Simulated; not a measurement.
What PBE and CCSD(T) cost for CH3AlCl

CH3AlCl has 6 atoms, and is taken here as neutral and with spin multiplicity 2. A run at the CCSD(T)/def2-TZVPP level (157 basis functions) took 30 s, on 2 threads of an Intel Xeon Platinum 8488C (Sapphire Rapids).

Neighbour distances: Al–Cl 2.10 Å, Al–C 1.91 Å, Al–H 1.57 Å, C–H 1.09 Å. Single points, run with an electronic-structure code. Settings: def2-TZVPP (157 functions); unrestricted. Hardware for each run: 2 threads of an Intel Xeon Platinum 8488C (Sapphire Rapids).

Method     Energy (hartree)  Correlation energy (hartree)  Wall time  Notes
PBE-D4     −742.19949        –                             1.6 s
r²SCAN-D4  −742.50601        –                             3.3 s
B3LYP-D4   −742.63358        –                             2.4 s
PBE0-D4    −742.26998        –                             2.3 s
ωB97M-V    −742.51921        –                             6.0 s
CCSD(T)    −741.56908        −0.46473                      30 s       11 frozen orbitals

No ratio to PBE-D4 is drawn for the higher levels, because of different settings or searches for a lower state.

The CCSD(T) run was launched with:
    dft run in.yaml --threads 2 --pin off --events-out ev --progress --plain --max-ram 4352MiB

Times are wall-clock times, each measured once on a host shared with other jobs, which makes it rough. The times of the program are those of a development build of December 2026. Unless noted, its times include a search for a lower state from other starts. The results hold for the settings shown, and need not be converged.
